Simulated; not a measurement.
# TaAs: results and run times by method

The system is a crystal of composition TaAs. A run at the r²SCAN level (2 atoms, 12×12×12 k mesh) needed 5.1 s, on 2 threads of an Arm Neoverse V2. Every run below took under ten minutes.

Cell: 2 atoms, space group Fm-3m, edges of 3.723 Å, angles of 60°, 18.25 Å³ per atom. Single points with forces, stress and populations, computed with an electronic-structure code. Settings: a 12×12×12 k mesh; no spin polarisation. Each run used 2 threads of an Arm Neoverse V2.
- LDA (plane waves to 420 eV with PAW): 2.4 s; no gap, pressure −8.8 GPa
- PBEsol (plane waves to 420 eV with PAW): 2.2 s; no gap, pressure −5.5 GPa
- r²SCAN (plane waves to 500 eV with PAW; also fields on a grid): 5.1 s; no gap, pressure −2.5 GPa

No ratio to LDA is drawn for r²SCAN, since the runs differ in settings.

Starting cell: 12 atoms, space group Fm-3m, edges of 6.417 Å, angles of 80.4°, 70.5° and 60°, 17.98 Å³ per atom. Relaxation of cell and atoms, run with an electronic-structure code. Settings: plane waves to 500 eV with PAW; an 8×8×6 k mesh; no spin polarisation. r²SCAN took 6.1 min on 2 threads of a virtual AMD Turin (Zen 5). Result: relaxed volume 17.96 Å³/atom, no gap.

The r²SCAN (single point) run was launched with `dft run input.yaml --threads 2 --pin off --max-ram 2662MiB --backend cpu --events-out ev --progress --plain --runs-dir out`.

Each time is the wall time of a single run on a shared host, where other jobs can slow it. The program was a development build of December 2026, and later builds may differ in speed. The results hold for the settings shown, and need not be converged.
